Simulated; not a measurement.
# Timings for Ga3: PBE, CCSDT(Q) and more

Ga3 has 3 atoms, and is taken here as neutral and with spin multiplicity 6, which need not be its ground state. A run at the CCSDT(Q)/cc-pVTZ level (129 basis functions) took 16 s, on one NVIDIA H100 GPU and 2 threads of an AMD EPYC 7R13 (Zen 3). Every run below took under a minute.

Neighbour distances: Ga–Ga 2.57 Å. Single points, computed with an electronic-structure code. Settings: cc-pVTZ (129 functions); unrestricted.

| Method | Energy (hartree) | Correlation energy (hartree) | Wall time | Hardware | Notes |
| --- | --- | --- | --- | --- | --- |
| PBE | −5773.66215 | – | 6.0 s | 1 × NVIDIA H100 + 2 threads, AMD EPYC 7R13 (Zen 3) |  |
| r²SCAN | −5774.50247 | – | 3.7 s | 1 × NVIDIA H100 + 2 threads, AMD EPYC 7R13 (Zen 3) |  |
| HF | −5769.77667 | – | 14 s | 1 thread, AMD EPYC 7R13 (Zen 3) |  |
| B3LYP | −5774.67279 | – | 8.0 s | 1 × NVIDIA H100 + 2 threads, AMD EPYC 7R13 (Zen 3) |  |
| PBE0 | −5773.77961 | – | 4.5 s | 1 × NVIDIA H100 + 2 threads, AMD EPYC 7R13 (Zen 3) |  |
| ωB97M-V | −5774.21018 | – | 12 s | 1 × NVIDIA H100 + 2 threads, AMD EPYC 7R13 (Zen 3) |  |
| B2PLYP | −5773.28816 | – | 14 s | 1 × NVIDIA H100 + 2 threads, AMD EPYC 7R13 (Zen 3) | 42 frozen orbitals |
| RPA@PBE | −5770.00840 | −0.29465 | 18 s | 1 × NVIDIA H100 + 2 threads, AMD EPYC 7R13 (Zen 3) | 42 frozen orbitals |
| CCSD(T) | −5769.93940 | −0.16273 | 9.0 s | 1 × NVIDIA H100 + 2 threads, AMD EPYC 7R13 (Zen 3) | 42 frozen orbitals |
| CCSDT(Q) | −5769.94237 | −0.16570 | 16 s | 1 × NVIDIA H100 + 2 threads, AMD EPYC 7R13 (Zen 3) | 42 frozen orbitals |

No ratio to PBE is drawn for the higher levels, because of searches for a lower state. CCSDT(Q) lies 2.97 millihartree below CCSD(T).

The CCSDT(Q) run was launched with `dft run in.yaml --threads 2 --pin off --events-out ev --progress --plain --max-ram 24576MiB --backend cuda --devices 0, --max-vram 18GiB`.

Each time is the wall time of a single run on a shared host, where other jobs can slow it. Other jobs may have used the GPU too. The times of the program are those of a development build of December 2026. Unless noted, its times include a search for a lower state from other starts. Results belong to these settings; their convergence is not shown here.
